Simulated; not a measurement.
# C2H5Si: results and run times by method

C2H5Si has 8 atoms, and is taken here with a charge of +1 and with spin multiplicity 1. A run at the CCSD(T)/def2-TZVPP level (174 basis functions) finished in 24 s, on 2 threads of an Arm Neoverse V1.

Neighbour distances: Si–C 1.71 Å, C–C 1.35 Å, Si–H 1.47 Å, C–H 1.09 to 1.32 Å. Single points, run with an electronic-structure code. Settings: def2-TZVPP (174 functions). Each one ran with 2 threads of an Arm Neoverse V1.
- PBE-D4: 1.6 s; energy −368.07426 hartree
- r²SCAN-D4: 3.8 s; energy −368.25212 hartree
- B3LYP-D4: 2.5 s; energy −368.36382 hartree
- PBE0-D4: 2.4 s; energy −368.10938 hartree, HOMO–LUMO gap 4.79 eV
- ωB97M-V: 7.5 s; energy −368.26323 hartree
- CCSD(T) (7 frozen orbitals): 24 s; energy −367.70301 hartree, correlation energy −0.47851 hartree

At the same numerical settings on the same kind of machine, r²SCAN-D4 took about 2.3 times as long as PBE-D4, ωB97M-V about 4.6 times and CCSD(T) about 14 times.

The CCSD(T) run was launched with `dft run in.yaml --threads 2 --pin off --events-out ev --progress --plain --max-ram 4352MiB`.

Each time is the wall time of a single run on a shared host, where other jobs can slow it. The times of the program are those of a development build of December 2026. Unless noted, its times include a search for a lower state from other starts. The results hold for the settings shown, and need not be converged.
